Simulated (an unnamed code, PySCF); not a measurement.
# How long does CCSD take for SiSbPH4S?

SiSbPH4S (SMILES S[SiH]1[PH][SbH]1) has 8 atoms, and is taken here as neutral and with spin multiplicity 1. A run at the CCSD/3-21G level (78 basis functions) finished in 6.3 s in PySCF, on 1 thread of an Intel Xeon at 2.5 GHz (Skylake/Cascade Lake).

Neighbour distances include: Sb–P 2.59 Å, Si–Sb 2.53 Å, Si–S 2.12 Å, Si–P 2.23 Å. Single points, run with PySCF 2.14.0. Hardware for each run: 1 thread of an Intel Xeon at 2.5 GHz (Skylake/Cascade Lake).
- HF (def2-SVP, 100 functions; core potential; also forces): 30 s; energy −1268.48421 hartree, HOMO–LUMO gap 10.39 eV, dipole 2.17 D
- B3LYP (def2-SVP, 100 functions; core potential; also forces): 82 s; energy −1271.53223 hartree, HOMO–LUMO gap 5.02 eV, dipole 1.85 D
- PBE0 (def2-SVP, 100 functions; core potential; also forces): 91 s; energy −1271.02159 hartree, HOMO–LUMO gap 5.41 eV, dipole 2.01 D
- CCSD (3-21G, 78 functions; 33 frozen orbitals): 6.3 s; energy −7310.19625 hartree, correlation energy −0.26549 hartree

At the same numerical settings on the same kind of machine, PBE0/def2-SVP took about 3.0 times as long as HF/def2-SVP. No ratio to HF/def2-SVP is drawn for CCSD/3-21G, since the runs differ in settings.

Neighbour distances at the start include: Sb–P 2.65 Å, Si–Sb 2.57 Å, Si–S 2.16 Å, Si–P 2.26 Å. Geometry optimisations, computed with the unnamed code. Settings: def2-SVPD (139 functions); core potential. Each one ran with 1 thread of an Arm Neoverse V1.
- PBE-D4: energy −1270.94481 hartree, dipole 1.78 D
- HF: energy −1268.49953 hartree, dipole 1.92 D

The CCSD/3-21G run was launched with `OMP_NUM_THREADS=1 python input.py`.

Times are wall-clock times, each measured once on a host shared with other jobs, which makes it rough. The unnamed code was a development build of December 2026. Results belong to these settings; their convergence is not shown here.
